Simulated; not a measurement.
# Timings for CH6ClGaSn: HF and r²SCAN

CH6ClGaSn has 10 atoms, and is taken here as neutral and with spin multiplicity 1. A run at the r²SCAN-D4/def2-SVP level (120 basis functions) took 1.4 s, on 2 threads of an Intel Xeon 6975P-C (Granite Rapids). Every run below took under ten seconds.

Neighbour distances include: Ga–Sn 3.09 Å, Sn–Cl 2.49 Å, Ga–Cl 2.34 Å, Ga–C 2.01 Å. Single points, computed with an electronic-structure code. Each one ran with 2 threads of an Intel Xeon 6975P-C (Granite Rapids).

| Method | Basis | Energy (hartree) | HOMO–LUMO gap (eV) | Wall time | Notes |
| --- | --- | --- | --- | --- | --- |
| r²SCAN-D4 | def2-SVP (120 functions) | −2640.67088 | 2.19 | 1.4 s | no search from other starts; core potential |
| HF | STO-3G (65 functions) | −8359.62327 | – | 0.56 s |  |

No cost ratio is given, since the runs differ in settings.

The r²SCAN-D4/def2-SVP run was launched with `dft run input.yaml --threads 2 --pin off --max-ram 4350MiB --events-out events.jsonl --progress --plain --runs-dir runs`.

Times are wall-clock times, each measured once on a shared host, where other jobs can slow it. The program was a development build of December 2026, and later builds may differ in speed. Unless noted, its times include a search for a lower state from other starts. The results hold for the settings shown, and need not be converged.
